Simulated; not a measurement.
Na3OCl at 6 levels of theory: results, times and hardware

The system is a crystal of composition Na3OCl. A run at the HSE06 level (5 atoms, 4×4×4 k mesh) finished in 27 s, on one NVIDIA H100 GPU and 2 threads of an AMD EPYC 7R13 (Zen 3). Every run below took under a minute.

Cell: 5 atoms, space group Pm-3m, edges of 4.466 Å, angles of 90°, 17.82 Å³ per atom. Single points with forces, stress and bands on a path, run with an electronic-structure code. Settings: no spin polarisation.

Method                           Basis        k mesh  Gap (eV)  Pressure (GPa)  Wall time  Hardware                                            Notes
PBE                              PAW, 420 eV  6×6×6   2.19      1.7             2.9 s      2 threads, AMD EPYC 7R13 (Zen 3)
r²SCAN                           PAW, 500 eV  6×6×6   2.74      0.0             5.4 s      2 threads, AMD EPYC 7R13 (Zen 3)                    also fields on a grid
HSE06                            PAW, 420 eV  4×4×4   3.58      0.4             27 s       1 × NVIDIA H100 + 2 threads, AMD EPYC 7R13 (Zen 3)  also fields on a grid
PBE0                             PAW, 420 eV  4×4×4   4.30      0.4             25 s       1 × NVIDIA H100 + 2 threads, AMD EPYC 7R13 (Zen 3)
dielectric-dependent PBE hybrid  PAW, 420 eV  4×4×4   5.16      −0.1            33 s       1 × NVIDIA H100 + 2 threads, AMD EPYC 7R13 (Zen 3)

No ratio to PBE is drawn for the higher levels, since the runs differ in hardware or settings.

Starting cell: 5 atoms, space group Pm-3m, edges of 4.535 Å, angles of 90°, 18.66 Å³ per atom. Relaxations of cell and atoms, run with an electronic-structure code. Settings: a 6×6×6 k mesh; no spin polarisation. Hardware for each run: 2 threads of an AMD EPYC 7R13 (Zen 3).

Method  Basis        Relaxed volume (Å³/atom)  Gap (eV)  Wall time
PBEsol  PAW, 420 eV  17.94                     2.10      6.7 s
r²SCAN  PAW, 500 eV  17.82                     2.74      16 s

No cost ratio is given, since the runs differ in settings.

The r²SCAN (relaxation) run was launched with:
    dft run input.yaml --threads 2 --pin off --max-ram 29491MiB --backend cpu --events-out ev --progress --plain --runs-dir out

Each time is the wall time of a single run on a host shared with other jobs, which makes it rough. Other jobs may have used the GPU too. The times of the program are those of a development build of December 2026. Gaps are read on the k mesh, which can miss the band edges. Results belong to these settings; their convergence is not shown here.
